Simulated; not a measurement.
Timings for C2H12F4Ge2Si7: PBE, CCSD(T) and more

C2H12F4Ge2Si7 has 27 atoms, and is taken here as neutral and with spin multiplicity 1. A run at the CCSD(T)/def2-SVP level (275 basis functions) needed 32 s, on one NVIDIA H100 GPU and 4 threads of an AMD EPYC 7R13 (Zen 3).

Neighbour distances include: Ge–Ge 2.47 Å, Ge–Si 2.37 to 2.38 Å, Ge–C 2.04 Å, Si–Si 2.35 to 2.37 Å. Single points, run with an electronic-structure code. Each run used one NVIDIA H100 GPU and 4 threads of an AMD EPYC 7R13 (Zen 3).

Method     Basis                     Energy (hartree)  Dipole (D)  Wall time  Notes
LDA        def2-TZVPP                −6645.95262       2.89        9.8 s      also forces
PBE-D4     def2-TZVPP                −6661.50965       2.57        10 s       also forces
B97M-V     def2-TZVPP                −6662.17145       2.52        10 s       also forces
r²SCAN-D4  def2-TZVPP                −6663.21900       2.82        8.8 s      also forces
B3LYP-D4   def2-TZVPP                −6663.88561       3.18        10 s       also forces
PBE0-D4    def2-TZVPP                −6661.81283       3.08        10 s       also forces
ωB97M-V    def2-TZVPP                −6663.08650       3.25        13 s       also forces
PBE-QIDH   def2-TZVPP                −6660.44752       –           9.4 s
MP2        def2-TZVPP                −6656.68690       –           11 s
CCSD(T)    def2-SVP (275 functions)  −6654.51616       –           32 s

No ratio to PBE-D4/def2-TZVPP is drawn for the higher levels, because of different settings or a GPU on a shared host.

Each time is the wall time of a single run on a host shared with other jobs, which makes it rough. Other jobs may have used the GPU too. The program was a development build of December 2026, and later builds may differ in speed. Unless noted, its times include a search for a lower state from other starts. Results belong to these settings; their convergence is not shown here.
